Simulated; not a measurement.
How long does r²SCAN take for CHClFSi2?

CHClFSi2 (SMILES F[Si]=[Si]=CCl) has 6 atoms, and is taken here as neutral and with spin multiplicity 2. A run at the r²SCAN-D4/def2-SVP level (87 basis functions) needed 4.5 s, on 2 threads of an Arm Neoverse V2. Every run below took under ten seconds.

Neighbour distances include: Si–Si 2.22 Å, C–Cl 1.78 Å, Si–F 1.67 Å, Si–C 1.78 Å. Single points, computed with an electronic-structure code. Settings: unrestricted. Each one ran with 2 threads of an Arm Neoverse V2.

Method     Basis                    Energy (hartree)  Wall time  Notes
r²SCAN-D4  def2-SVP (87 functions)  −1177.06279       4.5 s      no search from other starts
HF         STO-3G (38 functions)    −1161.66592       1.2 s

No ratio is drawn from the two times, since the runs differ in settings. ⟨S²⟩ of the unrestricted determinant reaches 1.51, against 0.75 for a pure spin state.

The r²SCAN-D4/def2-SVP run was launched with:
    dft run input.yaml --threads 2 --pin off --max-ram 4350MiB --events-out events.jsonl --progress --plain --runs-dir runs

Each time is the wall time of a single run on a host shared with other jobs, which makes it rough. The program was a development build of December 2026, and later builds may differ in speed. Unless noted, its times include a search for a lower state from other starts. The results hold for the settings shown, and need not be converged.
